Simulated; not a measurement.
# How long does CCSD(T) take for C3H6N2Si?

C3H6N2Si (SMILES [SiH3]c1ncc[nH]1) has 12 atoms, and is taken here as neutral and with spin multiplicity 1. A run at the CCSD(T)/def2-SVP level (118 basis functions) finished in 5.4 s, on 2 threads of an Intel Xeon 6975P-C (Granite Rapids).

Neighbour distances include: Si–C 1.87 Å, C–N 1.33 to 1.38 Å, C–C 1.38 Å, Si–H 1.49 to 1.50 Å. Single points, computed with an electronic-structure code. Each run used 2 threads of an Intel Xeon 6975P-C (Granite Rapids).
- MP2 (def2-TZVPP, 281 functions; 10 frozen orbitals): 5.4 s; energy −516.01453 hartree, correlation energy −1.00583 hartree
- CCSD(T) (def2-SVP, 118 functions; 10 frozen orbitals): 5.4 s; energy −515.54969 hartree, correlation energy −0.89676 hartree

No ratio is drawn from the two times, since the runs differ in settings.

Another geometry was used too. Neighbour distances include: Si–C 1.87 Å, C–N 1.31 to 1.36 Å, C–C 1.37 Å, Si–H 1.46 to 1.47 Å. Single point, computed with an electronic-structure code. Settings: def2-SVP (118 functions); no search from other starts. r²SCAN-D4 took 1.1 s on 2 threads of an Intel Xeon 6975P-C (Granite Rapids). Result: energy −516.50131 hartree, HOMO–LUMO gap 5.28 eV.

The CCSD(T)/def2-SVP run was launched with `dft run input.yaml --threads 2 --pin off --max-ram 5220MiB --events-out events.jsonl --progress --plain --runs-dir runs`.

Each time is the wall time of a single run on a shared host, where other jobs can slow it. The times of the program are those of a development build of December 2026. Unless noted, its times include a search for a lower state from other starts. Results belong to these settings; their convergence is not shown here.
